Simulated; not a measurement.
# What PBE and CCSD(T) cost for MgBH2OF

MgBH2OF has 6 atoms, and is taken here as neutral and with spin multiplicity 1. A run at the CCSD(T)/def2-TZVPP level (153 basis functions) took 39 s, on 2 threads of an Arm Neoverse V2. Every run below took under a minute.

Neighbour distances: Mg–B 2.75 Å, B–O 1.30 Å, F–H 0.93 Å, O–H 0.96 Å. No bond of normal length joins MgBHO and HF, which come within 2.73 Å. Single points, computed with an electronic-structure code. Settings: def2-TZVPP (153 functions). Hardware for each run: 2 threads of an Arm Neoverse V2.
- PBE-D4: 1.1 s; energy −400.91015 hartree
- r²SCAN-D4: 2.4 s; energy −401.11274 hartree
- B3LYP-D4: 1.5 s; energy −401.28166 hartree
- PBE0-D4: 1.2 s; energy −400.92630 hartree, HOMO–LUMO gap 3.10 eV
- ωB97M-V: 5.5 s; energy −401.17389 hartree
- CCSD(T) (4 frozen orbitals): 39 s; energy −400.64152 hartree, correlation energy −0.83255 hartree

With matching settings and hardware, r²SCAN-D4 took about 2.0 times as long as PBE-D4, ωB97M-V about 4.8 times and CCSD(T) about 34 times.

The CCSD(T) run was launched with `dft run in.yaml --threads 2 --pin off --events-out ev --progress --plain --max-ram 4352MiB`.

Times are wall-clock times, each measured once on a shared host, where other jobs can slow it. The times of the program are those of a development build of December 2026. Unless noted, its times include a search for a lower state from other starts. Results belong to these settings; their convergence is not shown here.
